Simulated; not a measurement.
The cost of calculations on Li9

Li9 has 9 atoms, and is taken here with a charge of −1 and with spin multiplicity 1. A run at the CCSD(T)/def2-TZVPPD level (198 basis functions) needed 1.7 min, on 2 threads of an Arm Neoverse V2, building on an earlier run. Every run below took under five minutes.

Neighbour distances: Li–Li 2.91 to 3.14 Å. Single points, computed with an electronic-structure code. Settings: no search from other starts; started from an earlier run. Each one ran with 2 threads of an Arm Neoverse V2.

Method   Basis                        Energy (hartree)  Correlation energy (hartree)  HOMO–LUMO gap (eV)  Wall time  Notes
PBE      def2-TZVPD (153 functions)   −67.47092         –                             0.50                2.9 s      also forces
r²SCAN   def2-TZVPD (153 functions)   −67.61163         –                             0.59                6.0 s
PBE0     def2-TZVPD (153 functions)   −67.50376         –                             1.29                3.2 s
r²SCAN0  def2-TZVPD (153 functions)   −67.60554         –                             1.30                6.0 s
ωB97M-V  def2-TZVPD (153 functions)   −67.54999         –                             3.20                14 s
CCSD(T)  def2-TZVPPD (198 functions)  −67.52699         −0.52532                      –                   1.7 min    no frozen orbitals

No ratio to PBE/def2-TZVPD is drawn for the higher levels, since the runs differ in settings.

The CCSD(T)/def2-TZVPPD run was launched with:
    dft run in.yaml --threads 2 --pin off --events-out ev --progress --plain --max-ram 4352MiB

Times are wall-clock times, each measured once on a host shared with other jobs, which makes it rough. The times of the program are those of a development build of December 2026. Results belong to these settings; their convergence is not shown here.
